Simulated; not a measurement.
# AlSi47C48 at 3 levels of theory: results, times and hardware

The system is a supercell of composition AlSi47C48. A run at the HSE06 level (96 atoms, 1×1×1 shifted k mesh) finished in 3.4 min, on 8 threads of an Intel Xeon 6975P-C (Granite Rapids), building on an earlier run. Every run below took under five minutes.

Cell: 96 atoms, edges of 10.718, 10.718 and 10.129 Å, angles of 90°, 90° and 120°, 10.50 Å³ per atom. Single points with forces, computed with an electronic-structure code. Settings: spin-polarised; total moment held. Each run used 8 threads of an Intel Xeon 6975P-C (Granite Rapids).
- PBE (plane waves to 420 eV with PAW (an earlier set); 2×2×2 shifted mesh; started from an earlier run; also populations, field gradients and analysis of states): 47 s; no gap, largest force 0.239 eV/Å, net moment 1.00 μB
- r²SCAN (plane waves to 500 eV with PAW (an earlier set); 1×1×1 shifted mesh): 23 s; gap 0.12 eV, largest force 0.044 eV/Å, net moment 1.00 μB
- HSE06 (plane waves to 420 eV with PAW (an earlier set); 1×1×1 shifted mesh; started from an earlier run; also populations, field gradients and analysis of states): 3.4 min; largest force 0.191 eV/Å

No ratio to PBE is drawn for r²SCAN or HSE06, since the runs differ in settings. At one k point in this cell, the results of HSE06 may be off.

The HSE06 run was launched with `dft run input.yaml --threads 8 --pin off --max-ram 19783MiB --backend cpu --events-out ev --progress --plain --runs-dir out`.

Each time is the wall time of a single run on a shared host, where other jobs can slow it. The program was a development build of December 2026, and later builds may differ in speed. With spin, its times can include a search for a lower state. Gaps lie between the cell's highest filled and lowest empty level on the k mesh. The results hold for the settings shown, and need not be converged.
